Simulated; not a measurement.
# How long does CCSD(T) take for CH7NSi?

CH7NSi (SMILES C[SiH][NH3+]) has 10 atoms, and is taken here with a charge of +1 and with spin multiplicity 2. A run at the CCSD(T)/def2-SVP level (81 basis functions) took 4.2 s, on 2 threads of an Intel Xeon Platinum 8375C (Ice Lake).

Neighbour distances include: Si–N 1.94 Å, Si–C 1.85 Å, Si–H 1.49 Å, N–H 1.03 Å. Single points, computed with an electronic-structure code. Settings: unrestricted. Hardware for each run: 2 threads of an Intel Xeon Platinum 8375C (Ice Lake).
- PBE0 (def2-TZVPD, 180 functions; also forces): 4.2 s; energy −386.10575 hartree
- MP2 (def2-TZVPP, 202 functions; 7 frozen orbitals): 2.6 s; energy −385.64075 hartree, correlation energy −0.49504 hartree
- CCSD(T) (def2-SVP, 81 functions; 7 frozen orbitals): 4.2 s; energy −385.38940 hartree, correlation energy −0.45800 hartree

No ratio to PBE0/def2-TZVPD is drawn for MP2/def2-TZVPP or CCSD(T)/def2-SVP, since the runs differ in settings.

Another geometry was used too. Neighbour distances include: Si–N 1.98 Å, Si–C 1.88 Å, Si–H 1.46 Å, N–H 1.02 Å. Single point, computed with an electronic-structure code. Settings: def2-SVP (81 functions); unrestricted; no search from other starts. r²SCAN-D4 took 1.4 s on 2 threads of an Intel Xeon Platinum 8375C (Ice Lake). Result: energy −386.04514 hartree.

The CCSD(T)/def2-SVP run was launched with `dft run input.yaml --threads 2 --pin off --max-ram 4350MiB --events-out events.jsonl --progress --plain --runs-dir runs`.

Each time is the wall time of a single run on a shared host, where other jobs can slow it. The times of the program are those of a development build of December 2026. Unless noted, its times include a search for a lower state from other starts. Results belong to these settings; their convergence is not shown here.
